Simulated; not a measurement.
# The cost of calculations on DyN3H6

DyN3H6 has 10 atoms, and is taken here as neutral and with spin multiplicity 6, which need not be its ground state. A run at the CCSD(T)/def2-SVP level (150 basis functions) took 5.0 min, on 4 threads of an Intel Xeon Platinum 8488C (Sapphire Rapids), building on an earlier run.

Neighbour distances: Dy–N 2.13 to 2.15 Å, N–H 1.02 Å. Single points, run with an electronic-structure code. Settings: unrestricted; no search from other starts; core potential; started from an earlier run. Each run used 4 threads of an Intel Xeon Platinum 8488C (Sapphire Rapids).

| Method | Basis | Energy (hartree) | Correlation energy (hartree) | Dipole (D) | Wall time | Notes |
| --- | --- | --- | --- | --- | --- | --- |
| LDA | def2-TZVP (222 functions) | −1050.48746 | – | – | 8.5 s |  |
| PBE-D4 | def2-TZVP (222 functions) | −1052.38857 | – | 0.20 | 23 s | also forces |
| r²SCAN-D4 | def2-TZVP (222 functions) | −1052.16001 | – | – | 67 s |  |
| B3LYP-D4 | def2-TZVP (222 functions) | −1052.55429 | – | – | 56 s |  |
| CAM-B3LYP-D4 | def2-TZVP (222 functions) | −1052.35916 | – | – | 60 s |  |
| HSE06-D4 | def2-TZVP (222 functions) | −1052.21478 | – | – | 57 s |  |
| MP2 | def2-TZVP (222 functions) | −1050.58158 | −1.71695 | – | 47 s | 7 frozen orbitals |
| RPA@PBE | def2-TZVP (222 functions) | −1051.15836 | −2.44436 | – | 39 s | 7 frozen orbitals |
| CCSD(T) | def2-SVP (150 functions) | −1050.10010 | −1.45754 | – | 5.0 min | 7 frozen orbitals |

No ratio to PBE-D4/def2-TZVP is drawn for the higher levels, since the runs differ in settings.

The CCSD(T)/def2-SVP run was launched with `dft run in.yaml --threads 4 --pin off --events-out ev --progress --plain --max-ram 8704MiB`.

Each time is the wall time of a single run on a shared host, where other jobs can slow it. The times of the program are those of a development build of December 2026. The results hold for the settings shown, and need not be converged.
